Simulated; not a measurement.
# The cost of calculations on AlSiH3SO

AlSiH3SO has 7 atoms, and is taken here as neutral and with spin multiplicity 1. A run at the CCSD(T)/def2-TZVPP level (199 basis functions) finished in 18 s, on 2 threads of an Intel Xeon 6975P-C (Granite Rapids). Every run below took under a minute.

Neighbour distances include: Si–S 2.07 Å, Al–Si 2.40 Å, S–O 1.79 Å, Si–O 1.66 Å. Single points, computed with an electronic-structure code. Settings: def2-TZVPP (199 functions). Each run used 2 threads of an Intel Xeon 6975P-C (Granite Rapids).

| Method | Energy (hartree) | Correlation energy (hartree) | HOMO–LUMO gap (eV) | Wall time | Notes |
| --- | --- | --- | --- | --- | --- |
| PBE-D4 | −1006.63970 | – | – | 1.4 s |  |
| r²SCAN-D4 | −1007.04724 | – | – | 2.9 s |  |
| B3LYP-D4 | −1007.23325 | – | – | 2.1 s |  |
| PBE0-D4 | −1006.70999 | – | 4.69 | 2.1 s |  |
| ωB97M-V | −1007.07974 | – | – | 5.5 s |  |
| CCSD(T) | −1005.67263 | −0.67873 | – | 18 s | 16 frozen orbitals |

On like hardware and at like settings, r²SCAN-D4 took about 2.0 times as long as PBE-D4, ωB97M-V about 3.8 times and CCSD(T) about 12 times.

The CCSD(T) run was launched with `dft run in.yaml --threads 2 --pin off --events-out ev --progress --plain --max-ram 4352MiB`.

Times are wall-clock times, each measured once on a shared host, where other jobs can slow it. The times of the program are those of a development build of December 2026. Unless noted, its times include a search for a lower state from other starts. The results hold for the settings shown, and need not be converged.
